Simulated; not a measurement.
# The cost of calculations on C5H7BF2

C5H7BF2 (SMILES C=CC(C)=CB(F)F) has 15 atoms, and is taken here as neutral and with spin multiplicity 1. A run at the CCSD(T)/def2-SVP level (147 basis functions) needed 22 s, on 4 threads of an Intel Xeon Platinum 8488C (Sapphire Rapids).

Neighbour distances: B–F 1.33 Å, C–C 1.34 to 1.51 Å, B–C 1.54 Å, C–H 1.09 to 1.10 Å. Single points, run with an electronic-structure code. Each run used 4 threads of an Intel Xeon Platinum 8488C (Sapphire Rapids).
- MP2 (def2-TZVPP, 346 functions; 8 frozen orbitals): 6.9 s; energy −418.65631 hartree, correlation energy −1.39936 hartree
- CCSD(T) (def2-SVP, 147 functions; 8 frozen orbitals): 22 s; energy −417.97608 hartree, correlation energy −1.20879 hartree

No cost ratio is given, since the runs differ in settings.

Another geometry was used too. Neighbour distances: B–F 1.33 Å, C–C 1.33 to 1.50 Å, B–C 1.54 Å, C–H 1.08 to 1.09 Å. Single point, computed with an electronic-structure code. Settings: def2-SVP (147 functions); no search from other starts. r²SCAN-D4 took 1.1 s on 4 threads of an Intel Xeon Platinum 8488C (Sapphire Rapids). Result: energy −418.84604 hartree.

The CCSD(T)/def2-SVP run was launched with `dft run input.yaml --threads 4 --pin off --max-ram 7830MiB --events-out events.jsonl --progress --plain --runs-dir runs`.

Each time is the wall time of a single run on a shared host, where other jobs can slow it. The times of the program are those of a development build of December 2026. Unless noted, its times include a search for a lower state from other starts. The results hold for the settings shown, and need not be converged.
